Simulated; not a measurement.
# BSiN2H5: results and run times by method

BSiN2H5 has 9 atoms, and is taken here with a charge of −1 and with spin multiplicity 2. A run at the CCSD(T)/def2-SVP level (85 basis functions) took 23 s, on 1 thread of an Intel Xeon Platinum 8259CL (Cascade Lake).

Neighbour distances include: Si–N 1.80 to 1.85 Å, B–Si 2.02 Å, B–N 1.45 Å, Si–H 1.53 Å. Single points, run with an electronic-structure code. Settings: def2-SVP (85 functions); unrestricted. Each one ran with 1 thread of an Intel Xeon Platinum 8259CL (Cascade Lake).

| Method | Energy (hartree) | Correlation energy (hartree) | Wall time | Notes |
| --- | --- | --- | --- | --- |
| PBE | −426.31828 | – | 5.4 s |  |
| r²SCAN | −426.54081 | – | 11 s |  |
| HF | −425.18195 | – | 4.2 s |  |
| B3LYP | −426.66436 | – | 8.7 s |  |
| ωB97M-V | −426.55300 | – | 22 s |  |
| MP2 | −425.70878 | −0.52683 | 4.2 s | 8 frozen orbitals |
| CCSD(T) | −425.77112 | −0.58917 | 23 s | 8 frozen orbitals |

No ratio to PBE is drawn for the higher levels, because of different settings or searches for a lower state. MP2 gives 89 % of the correlation energy of CCSD(T).

The CCSD(T) run was launched with `dft run molecule.yaml --threads 1 --pin off --max-ram 3480MiB --events-out events.jsonl --progress --plain --runs-dir runs`.

Each time is the wall time of a single run on a shared host, where other jobs can slow it. The times of the program are those of a development build of December 2026. Unless noted, its times include a search for a lower state from other starts. The results hold for the settings shown, and need not be converged.
